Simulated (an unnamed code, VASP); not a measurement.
# The cost of calculations on MoCl6

The system is a crystal of composition MoCl6. A relaxation of cell and atoms at the r²SCAN+rVV10 level (7 atoms, 4×4×4 k mesh) needed 83 min in VASP, with 1 MPI rank on an AMD EPYC (Zen 5).

Starting cell: 7 atoms, space group Im-3m, edges of 7.040 Å, angles of 109.5°, 38.37 Å³ per atom. Relaxation of cell and atoms, computed with VASP 6.6.1. Settings: plane waves to 550 eV with PAW (Cl, Mo_sv); a 4×4×4 k mesh; no spin polarisation. r²SCAN+rVV10 took 83 min with 1 MPI rank on an AMD EPYC (Zen 5). Result: relaxed volume 33.98 Å³/atom, gap 1.54 eV.

The time of r²SCAN+rVV10 includes a first relaxation with PBE, which took 6.5 min.

Starting cell: 7 atoms, space group Im-3m, edges of 6.240 Å, angles of 109.5°, 26.72 Å³ per atom. Relaxation of cell and atoms, computed with the unnamed code. Settings: plane waves to 420 eV with PAW; a 4×4×4 k mesh; no spin polarisation. PBEsol result: relaxed volume 38.37 Å³/atom, gap 1.43 eV.

Each step of the r²SCAN+rVV10 run was launched with `mpirun -np 1 vasp_std > vasp.out`.

Times are wall-clock times, each measured once on a host shared with other jobs, which makes it rough. Gaps are read on the k mesh, which can miss the band edges. The results hold for the settings shown, and need not be converged.
